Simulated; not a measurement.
# Timings for C3H5F3Si: r²SCAN, CCSD(T) and more

C3H5F3Si (SMILES FC(F)(F)C=C[SiH3]) has 12 atoms, and is taken here as neutral and with spin multiplicity 1. A run at the CCSD(T)/def2-SVP level (127 basis functions) took 68 s, on 2 threads of an AMD EPYC (Zen 3). Every run below took under five minutes.

Neighbour distances include: Si–C 1.88 Å, C–F 1.34 to 1.35 Å, C–C 1.34 to 1.50 Å, Si–H 1.49 Å. Single points, computed with an electronic-structure code. Hardware for each run: 2 threads of an AMD EPYC (Zen 3).

| Method | Basis | Energy (hartree) | Correlation energy (hartree) | HOMO–LUMO gap (eV) | Dipole (D) | Wall time | Notes |
| --- | --- | --- | --- | --- | --- | --- | --- |
| PBE0 | def2-SVPD (193 functions) | −705.40753 | – | 7.35 | 2.15 | 16 s | also forces |
| MP2 | def2-TZVPP (298 functions) | −705.28449 | −1.34176 | – | – | 27 s | 11 frozen orbitals |
| CCSD(T) | def2-SVP (127 functions) | −704.45465 | −1.11892 | – | – | 68 s | 11 frozen orbitals |

No ratio to PBE0/def2-SVPD is drawn for MP2/def2-TZVPP or CCSD(T)/def2-SVP, since the runs differ in settings.

Another geometry was used too. Neighbour distances include: Si–C 1.89 Å, C–F 1.34 to 1.35 Å, C–C 1.32 to 1.50 Å, Si–H 1.46 Å. Single point, computed with an electronic-structure code. Settings: def2-SVP (127 functions); no search from other starts. r²SCAN-D4 took 5.1 s on 2 threads of an AMD EPYC (Zen 3). Result: energy −705.70116 hartree, HOMO–LUMO gap 5.83 eV.

The CCSD(T)/def2-SVP run was launched with `dft run input.yaml --threads 2 --pin off --max-ram 5220MiB --events-out events.jsonl --progress --plain --runs-dir runs`.

Times are wall-clock times, each measured once on a shared host, where other jobs can slow it. The program was a development build of December 2026, and later builds may differ in speed. Unless noted, its times include a search for a lower state from other starts. The results hold for the settings shown, and need not be converged.
